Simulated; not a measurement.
# How long does MP2 take for Zn6O5?

Zn6O5 has 11 atoms, and is taken here as neutral and with spin multiplicity 1. A run at the MP2/def2-SVP level (256 basis functions) needed 32 s, on 4 threads of an Arm Neoverse N1, building on an earlier run.

Neighbour distances: Zn–Zn 2.62 to 2.97 Å, Zn–O 1.76 to 1.78 Å. Single points, run with an electronic-structure code. Settings: no search from other starts; started from an earlier run. Each one ran with 4 threads of an Arm Neoverse N1.
- PBE-D4 (def2-SVP, 256 functions): 11 s; energy −11048.82234 hartree, HOMO–LUMO gap 2.72 eV
- r²SCAN-D4 (def2-TZVP, 443 functions): 56 s; energy −11052.61145 hartree, HOMO–LUMO gap 3.38 eV
- PBE0-D4 (def2-SVP, 256 functions): 27 s; energy −11048.93808 hartree, HOMO–LUMO gap 4.60 eV
- MP2 (def2-SVP, 256 functions; 59 frozen orbitals): 32 s; energy −11042.22282 hartree, correlation energy −2.77905 hartree

No ratio to PBE-D4/def2-SVP is drawn for r²SCAN-D4/def2-TZVP, PBE0-D4/def2-SVP or MP2/def2-SVP, because of different settings or a start from an earlier run.

The MP2/def2-SVP run was launched with `dft run in.yaml --threads 4 --pin off --events-out ev --progress --plain --max-ram 6963MiB`.

Times are wall-clock times, each measured once on a host shared with other jobs, which makes it rough. The program was a development build of December 2026, and later builds may differ in speed. The results hold for the settings shown, and need not be converged.
